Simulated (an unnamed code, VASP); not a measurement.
# Rb2SnAs2 at 2 levels of theory: results, times and hardware

The system is a periodic cell of composition Rb2SnAs2. A run at the r²SCAN level (10 atoms, 4×3×3 shifted k mesh) needed 98 s in the unnamed code, on 1 thread of an Intel Xeon Platinum 8259CL (Cascade Lake).

Cell: 10 atoms, space group P1, edges of 6.930, 8.680 and 8.299 Å, angles of 72°, 112.6° and 66.9°, 35.65 Å³ per atom. Single point with forces and stress, run with the unnamed code. Settings: plane waves to 500 eV with PAW; a 4×3×3 shifted k mesh; no spin polarisation. r²SCAN took 98 s on 1 thread of an Intel Xeon Platinum 8259CL (Cascade Lake). Result: gap 1.00 eV, pressure 1.2 GPa, largest force 2.981 eV/Å.

The forces show that the atoms are well away from equilibrium.

The cell is the same as above. Single point with forces, stress and fields on a grid, computed with VASP 6.6.1. Settings: plane waves to 500 eV with PAW (As, Rb_sv, Sn_d); a 4×3×3 shifted k mesh; no spin polarisation. RPBE result: gap 0.84 eV, pressure 3.4 GPa, largest force 3.084 eV/Å.

The forces show that the atoms are well away from equilibrium.

The r²SCAN run was launched with `dft run input.yaml --threads 1 --pin off --max-ram 2560MiB --backend cpu --events-out ev --progress --plain --runs-dir out`.

Each time is the wall time of a single run on a host shared with other jobs, which makes it rough. The times of the unnamed code are those of a development build of December 2026. Gaps are read on the k mesh, which can miss the band edges. Results belong to these settings; their convergence is not shown here.
